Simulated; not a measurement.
# How long does B3LYP take for C6H16Sn2?

C6H16Sn2 has 24 atoms, and is taken here with a charge of +1 and with spin multiplicity 2. A run at the B3LYP-D4/def2-TZVP level (382 basis functions) needed 4.1 s, on one NVIDIA H100 GPU and 2 threads of an AMD EPYC 7R13 (Zen 3), building on an earlier run.

Neighbour distances: Sn–Sn 3.15 Å, Sn–C 2.18 to 2.21 Å, C–H 1.11 Å. Single points, computed with an electronic-structure code. Settings: unrestricted; no search from other starts. Hardware for each run: one NVIDIA H100 GPU and 2 threads of an AMD EPYC 7R13 (Zen 3).
- PBE-D4 (def2-TZVP, 382 functions; core potential; started from an earlier run): 4.7 s; energy −666.32664 hartree
- B3LYP-D4 (def2-TZVP, 382 functions; core potential; started from an earlier run): 4.1 s; energy −666.84101 hartree
- PBE0-D4 (def2-TZVP, 382 functions; core potential): 7.5 s; energy −666.37829 hartree
- B2PLYP (STO-3G, 100 functions; 42 frozen orbitals; also forces): 7.5 s; energy −12164.58539 hartree

No ratio to PBE-D4/def2-TZVP is drawn for B3LYP-D4/def2-TZVP, PBE0-D4/def2-TZVP or B2PLYP/STO-3G, because of different settings or a start from an earlier run.

The B3LYP-D4/def2-TZVP run was launched with `dft run in.yaml --threads 2 --pin off --events-out ev --progress --plain --max-ram 32768MiB --backend cuda --devices 0, --max-vram 18GiB`.

Each time is the wall time of a single run on a shared host, where other jobs can slow it. Other jobs may have used the GPU too. The times of the program are those of a development build of December 2026. Results belong to these settings; their convergence is not shown here.
